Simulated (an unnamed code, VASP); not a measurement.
# How long does HSE06 take for Si23HO48?

The system is a supercell of composition Si23HO48 with a charge of −3 per cell. A run at the HSE06 level (72 atoms, 1×1×1 k mesh) needed 62 s in the unnamed code, on 8 threads of an Arm Neoverse V2, building on an earlier run.

Cell: 72 atoms, edges of 10.042, 10.042 and 11.019 Å, angles of 90°, 90° and 120°, 13.36 Å³ per atom. Single points with forces, computed with the unnamed code. Settings: a 1×1×1 k mesh; no spin polarisation. Each run used 8 threads of an Arm Neoverse V2.

| Method | Basis | Gap (eV) | Largest force (eV/Å) | Wall time | Notes |
| --- | --- | --- | --- | --- | --- |
| PBE | PAW (an earlier set), 420 eV | 3.10 | 0.019 | 3.0 s | started from an earlier run |
| r²SCAN | PAW (an earlier set), 500 eV | 3.62 | 0.578 | 9.8 s |  |
| HSE06 | PAW (an earlier set), 420 eV | 4.74 | 0.830 | 62 s | started from an earlier run; also populations and analysis of states |

No ratio to PBE is drawn for r²SCAN or HSE06, since the runs differ in settings. From PBE to HSE06 the gap goes from 3.10 to 4.74 eV.

Cell: 72 atoms, edges of 10.042, 10.042 and 11.019 Å, angles of 90°, 90° and 120°, 13.36 Å³ per atom. Its atoms' positions may differ from those above. Single points with forces and stress, run with VASP 6.6.1. Settings: plane waves to 520 eV with PAW (H, O, Si); a 1×1×1 k mesh; no spin polarisation.

| Method | Largest force (eV/Å) | Notes |
| --- | --- | --- |
| PBE | 0.188 | also fields on a grid |
| HSE06 | 0.680 | PRECFOCK = Fast |

The HSE06 (unnamed code) run was launched with `dft run input.yaml --threads 8 --pin off --max-ram 19783MiB --backend cpu --events-out ev --progress --plain --runs-dir out`.

Each time is the wall time of a single run on a host shared with other jobs, which makes it rough. The unnamed code was a development build of December 2026, and later builds may differ in speed. Gaps lie between the cell's highest filled and lowest empty level on the k mesh. The 1×1×1 mesh is coarse, and a denser one would cost more. The results hold for the settings shown, and need not be converged.
